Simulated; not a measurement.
# RuF at 12 levels of theory: results, times and hardware

RuF has 2 atoms, and is taken here as neutral and with spin multiplicity 4, which need not be its ground state. A run at the CCSD(T)/def2-QZVPP level (145 basis functions) finished in 93 s, on one NVIDIA H100 GPU and 2 threads of an AMD EPYC 7R13 (Zen 3). Every run below took under five minutes.

Neighbour distances: Ru–F 1.90 Å. Single points, run with an electronic-structure code. Settings: unrestricted; core potential.

| Method | Basis | Energy (hartree) | Correlation energy (hartree) | Dipole (D) | Wall time | Hardware | Notes |
| --- | --- | --- | --- | --- | --- | --- | --- |
| PBE | def2-SVP (45 functions) | −194.50009 | – | – | 33 s | 1 thread, AMD EPYC |  |
| r²SCAN | def2-SVP (45 functions) | −194.56751 | – | 3.77 | 1.7 min | 1 thread, AMD EPYC | also forces |
| HF | def2-SVP (45 functions) | −193.45465 | – | – | 6.5 s | 1 thread, AMD EPYC |  |
| B3LYP | def2-SVP (45 functions) | −194.60681 | – | – | 24 s | 1 thread, AMD EPYC |  |
| CAM-B3LYP | def2-SVP (45 functions) | −194.50471 | – | – | 17 s | 1 thread, AMD EPYC |  |
| ωB97X-V | def2-SVP (45 functions) | −194.48991 | – | – | 36 s | 1 thread, AMD EPYC |  |
| B2PLYP | def2-SVP (45 functions) | −194.29257 | – | – | 31 s | 1 thread, AMD EPYC | 5 frozen orbitals |
| MP2 | def2-SVP (45 functions) | −193.91784 | −0.46318 | – | 1.8 s | 1 thread, AMD EPYC | no frozen orbitals; no search from other starts |
| RPA@PBE | def2-SVP (45 functions) | −193.92858 | −0.52908 | – | 37 s | 1 thread, AMD EPYC | 5 frozen orbitals |
| BCCD | def2-SVP (45 functions) | −193.78387 | −0.32922 | – | 60 s | 1 thread, AMD EPYC | 5 frozen orbitals |
| CCSD(T) | def2-QZVPP (145 functions) | −194.13162 | −0.51371 | – | 93 s | 1 × NVIDIA H100 + 2 threads, AMD EPYC 7R13 (Zen 3) | 5 frozen orbitals |
| CCSDT(Q) | def2-SVP (45 functions) | −193.79727 | −0.34261 | – | 3.8 min | 1 thread, AMD EPYC | 5 frozen orbitals |

No ratio to PBE/def2-SVP is drawn for the higher levels, because of different hardware or settings or searches for a lower state. ⟨S²⟩ of the unrestricted determinant reaches 4.48, against 3.75 for a pure spin state. The T1 diagnostic reaches 0.075, so coupled cluster is less dependable here than usual.

The CCSD(T)/def2-QZVPP run was launched with `dft run in.yaml --threads 2 --pin off --events-out ev --progress --plain --max-ram 24576MiB --backend cuda --devices 0, --max-vram 18GiB`.

Each time is the wall time of a single run on a host shared with other jobs, which makes it rough. Other jobs may have used the GPU too. The times of the program are those of a development build of December 2026. Unless noted, its times include a search for a lower state from other starts. Results belong to these settings; their convergence is not shown here.
